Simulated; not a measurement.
# MgNi2 at 2 levels of theory: results, times and hardware

The system is a crystal of composition MgNi2. A relaxation of cell and atoms at the r²SCAN level (6 atoms, 10×10×10 k mesh) finished in 1.7 min, on 1 thread of an Arm Neoverse V2. Every run below took under five minutes.

Starting cell: 6 atoms, space group Fd-3m, edges of 4.820 Å, angles of 60°, 13.20 Å³ per atom. Relaxations of cell and atoms, computed with an electronic-structure code. Settings: a 10×10×10 k mesh; no spin polarisation. Each one ran with 1 thread of an Arm Neoverse V2.
- PBE (plane waves to 420 eV with PAW): 49 s; relaxed volume 13.23 Å³/atom, no gap
- r²SCAN (plane waves to 500 eV with PAW): 1.7 min; relaxed volume 12.76 Å³/atom, no gap

No ratio is drawn from the two times, since the runs differ in settings.

The r²SCAN run was launched with `dft run input.yaml --threads 1 --pin off --max-ram 2560MiB --backend cpu --events-out ev --progress --plain --runs-dir out`.

Times are wall-clock times, each measured once on a shared host, where other jobs can slow it. The times of the program are those of a development build of December 2026. Results belong to these settings; their convergence is not shown here.
